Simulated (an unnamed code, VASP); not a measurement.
# Timings for SnGeF2: PBE, PBE0 and more

The system is a slab of composition SnGeF2. A run at the PBE0 level (4 atoms, 6×6×1 k mesh) took 49 min in VASP, with 4 MPI ranks on an Intel Xeon Platinum 8259CL (Cascade Lake).

Cell: 4 atoms, edges of 4.584, 4.584 and 32.265 Å, angles of 90°, 90° and 120°. Single points with forces and stress, computed with VASP 6.6.1. Settings: a 6×6×1 k mesh; no spin polarisation.

| Method | Basis | Gap (eV) | Largest force (eV/Å) | Wall time | Hardware | Notes |
| --- | --- | --- | --- | --- | --- | --- |
| PBE | PAW (F, Ge_d, Sn_d), 520 eV | none | 0.755 | 4.1 min | 1 MPI rank, Intel Xeon | also fields on a grid |
| r²SCAN | PAW (F, Ge_d, Sn_d), 580 eV | none | 0.255 | 14 min | 1 MPI rank, Intel Xeon |  |
| PBE0 | PAW (F, Ge_d, Sn_d), 520 eV | 0.69 | 0.112 | 49 min | 4 MPI ranks, Intel Xeon Platinum 8259CL (Cascade Lake) |  |

No ratio to PBE is drawn for r²SCAN or PBE0, since the runs differ in hardware or settings. PBE0 gives a gap of 0.69 eV where PBE gives none. The times of r²SCAN and PBE0 include a first step with PBE, which took 4.0 min and 83 s.

Another structure of this composition, at the start: 4 atoms, edges of 4.677, 4.677 and 32.265 Å, angles of 90°, 90° and 120°. Relaxations of the atoms and part of the cell, run with the unnamed code. Settings: a 6×6×1 k mesh; no spin polarisation. Each run used 4 threads of an Arm Neoverse V1.

| Method | Basis | Gap (eV) | Notes |
| --- | --- | --- | --- |
| LDA | PAW, 420 eV | none | also fields on a grid |
| r²SCAN | PAW, 500 eV | none |  |

Each step of the PBE0 run was launched with `mpirun -np 4 vasp_std > vasp.out`.

Times are wall-clock times, each measured once on a shared host, where other jobs can slow it. The unnamed code was a development build of December 2026. Gaps lie between the cell's highest filled and lowest empty level on the k mesh. Results belong to these settings; their convergence is not shown here.
